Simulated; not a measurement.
# LaCo4B at 2 levels of theory: results, times and hardware

The system is a crystal of composition LaCo4B. A relaxation of cell and atoms at the r²SCAN level (12 atoms, 9×9×6 k mesh) finished in 3.8 min, on 8 threads of an Arm Neoverse V1. Every run below took under five minutes.

Starting cell: 12 atoms, space group P6/mmm, edges of 5.140, 5.140 and 6.857 Å, angles of 90°, 90° and 120°, 13.07 Å³ per atom. Relaxations of cell and atoms, computed with an electronic-structure code. Further output: populations. Settings: a 9×9×6 k mesh; spin-polarised. Each one ran with 8 threads of an Arm Neoverse V1.
- PBE (plane waves to 420 eV with PAW; also fields on a grid): 2.2 min; relaxed volume 13.00 Å³/atom, no gap, net moment 6.84 μB
- r²SCAN (plane waves to 500 eV with PAW): 3.8 min; relaxed volume 12.92 Å³/atom, no gap, net moment 8.41 μB

No ratio is drawn from the two times, since the runs differ in settings.

The r²SCAN run was launched with `dft run input.yaml --threads 8 --pin off --max-ram 14336MiB --backend cpu --events-out ev --progress --plain --runs-dir out`.

Times are wall-clock times, each measured once on a host shared with other jobs, which makes it rough. The program was a development build of December 2026, and later builds may differ in speed. Some runs may not have reached the lowest state. The results hold for the settings shown, and need not be converged.
